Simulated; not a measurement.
# What PBE and HSE06 cost for NaNiO2

The system is a crystal of composition NaNiO2. A relaxation of cell and atoms at the HSE06 level (4 atoms, 5×5×5 k mesh) finished in 96 s, on 4 threads of an Intel Xeon 6975P-C (Granite Rapids).

Starting cell: 4 atoms, space group R-3m, edges of 5.445 Å, angles of 31.4°, 9.71 Å³ per atom. Relaxations of cell and atoms, computed with an electronic-structure code.
- PBE (plane waves to 420 eV with PAW; 18×18×18 mesh; no spin polarisation; also fields on a grid): 4.6 min on 1 thread of an Arm Neoverse V1; relaxed volume 10.14 Å³/atom, no gap
- PBEsol (plane waves to 420 eV with PAW; 18×18×18 mesh; no spin polarisation): 64 s on 1 thread of an AMD EPYC 9R45 (Zen 5); relaxed volume 9.72 Å³/atom, no gap
- r²SCAN (plane waves to 500 eV with PAW; 18×18×18 mesh; spin-polarised; also populations): 8.9 min on 1 thread of an Arm Neoverse V2; relaxed volume 9.73 Å³/atom, no gap, net moment 1.00 μB
- HSE06 (plane waves to 420 eV with PAW; 5×5×5 mesh; spin-polarised; also populations): 96 s on 4 threads of an Intel Xeon 6975P-C (Granite Rapids); relaxed volume 9.85 Å³/atom, no gap, net moment 1.00 μB

No ratio to PBE is drawn for r²SCAN or HSE06, since the runs differ in hardware and settings.

The HSE06 run was launched with `dft run input.yaml --threads 4 --pin off --max-ram 16384MiB --backend cpu --events-out ev --progress --plain --runs-dir out`.

Times are wall-clock times, each measured once on a shared host, where other jobs can slow it. The program was a development build of December 2026, and later builds may differ in speed. With spin, its times can include a search for a lower state. The 5×5×5 mesh is coarse, and a denser one would cost more. Some runs may not have reached the lowest state. Results belong to these settings; their convergence is not shown here.
